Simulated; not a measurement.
# C3H5ClOSi: results and run times by method

C3H5ClOSi (SMILES C=C1[SiH2]C1(O)Cl) has 11 atoms, and is taken here as neutral and with spin multiplicity 3, which need not be its ground state. A run at the BCCD(T)/STO-3G level (43 basis functions) finished in 4.3 s, on 4 threads of an Arm Neoverse V1.

Neighbour distances include: C–Cl 1.81 Å, Si–C 1.83 to 1.89 Å, C–O 1.37 Å, C–C 1.32 to 1.50 Å. Single points, run with an electronic-structure code. Each one ran with 4 threads of an Arm Neoverse V1.
- r²SCAN-D3(BJ)-ATM (6-31G*, 102 functions; restricted open-shell): 22 s; energy −941.81239 hartree
- BCCD(T) (STO-3G, 43 functions; 14 frozen orbitals; unrestricted): 4.3 s; energy −929.18520 hartree, correlation energy −0.27602 hartree

No ratio is drawn from the two times, since the runs differ in settings.

The BCCD(T)/STO-3G run was launched with `dft run in.yaml --threads 4 --pin off --events-out ev --progress --plain --max-ram 10444MiB`.

Each time is the wall time of a single run on a host shared with other jobs, which makes it rough. The times of the program are those of a development build of December 2026. Unless noted, its times include a search for a lower state from other starts. Results belong to these settings; their convergence is not shown here.
